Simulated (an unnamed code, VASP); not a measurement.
# The cost of calculations on Si24Br4

The system is a slab of composition Si24Br4. A run at the HSE06 level (28 atoms, 4×3×1 k mesh) finished in 26 s in the unnamed code, on one NVIDIA GB300 GPU and 8 threads of an Arm Neoverse V2.

Cell: 28 atoms, edges of 3.842, 5.433 and 36.629 Å, angles of 90°. Single point with forces, populations and analysis of states, run with the unnamed code. Settings: plane waves to 420 eV with PAW; a 4×3×1 k mesh; no spin polarisation. HSE06 took 26 s on one NVIDIA GB300 GPU and 8 threads of an Arm Neoverse V2. Result: gap 1.36 eV, largest force 0.237 eV/Å.

The cell is the same as above. Single point with forces and stress, computed with VASP 6.6.1. Settings: plane waves to 400 eV with PAW (Br, Si); a 6×4×1 k mesh; no spin polarisation; PBEsol. Result: gap 0.64 eV, largest force 0.018 eV/Å.

The HSE06 run was launched with `dft run in.yaml --threads 8 --pin off --max-ram 118750MiB --runs-dir r --events-out ev --progress --plain --backend cuda --devices 0,`.

Each time is the wall time of a single run on a host shared with other jobs, which makes it rough. Other jobs may have used the GPU too. The times of the unnamed code are those of a development build of December 2026. Gaps lie between the cell's highest filled and lowest empty level on the k mesh. The results hold for the settings shown, and need not be converged.
